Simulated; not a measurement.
What PBE and CCSD(T) cost for InN4H8

InN4H8 has 13 atoms, and is taken here with a charge of −1 and with spin multiplicity 1. A run at the CCSD(T)/def2-SVPD level (176 basis functions) finished in 77 s, on 4 threads of an Arm Neoverse V2, building on an earlier run.

Neighbour distances: In–N 2.15 Å, N–H 1.02 Å. Single points, computed with an electronic-structure code. Settings: no search from other starts; core potential; started from an earlier run. Each run used 4 threads of an Arm Neoverse V2.

Method     Basis                       Energy (hartree)  Correlation energy (hartree)  HOMO–LUMO gap (eV)  Wall time  Notes
PBE-D4     def2-TZVPD (276 functions)  −413.87341        –                             3.11                2.7 s
r²SCAN-D4  def2-TZVPD (276 functions)  −414.07972        –                             3.81                6.5 s      also forces
LC-ωPBE    def2-TZVPD (276 functions)  −414.03205        –                             8.90                3.9 s
PBE0-D4    def2-TZVPD (276 functions)  −413.87644        –                             4.97                4.1 s
ωB97X-V    def2-TZVPD (276 functions)  −414.03849        –                             8.53                12 s
B2PLYP     def2-TZVPD (276 functions)  −413.74127        –                             –                   8.5 s      8 frozen orbitals
MP2        def2-TZVPD (276 functions)  −412.98931        −1.19216                      –                   6.0 s      8 frozen orbitals
RPA@PBE    def2-TZVPD (276 functions)  −413.54959        −1.82087                      –                   11 s       8 frozen orbitals
CCSD(T)    def2-SVPD (176 functions)   −412.50060        −0.95975                      –                   77 s       8 frozen orbitals

No ratio to PBE-D4/def2-TZVPD is drawn for the higher levels, because of different settings or a start from an earlier run.

The CCSD(T)/def2-SVPD run was launched with:
    dft run in.yaml --threads 4 --pin off --events-out ev --progress --plain --max-ram 4787MiB

Times are wall-clock times, each measured once on a host shared with other jobs, which makes it rough. The times of the program are those of a development build of December 2026. Results belong to these settings; their convergence is not shown here.
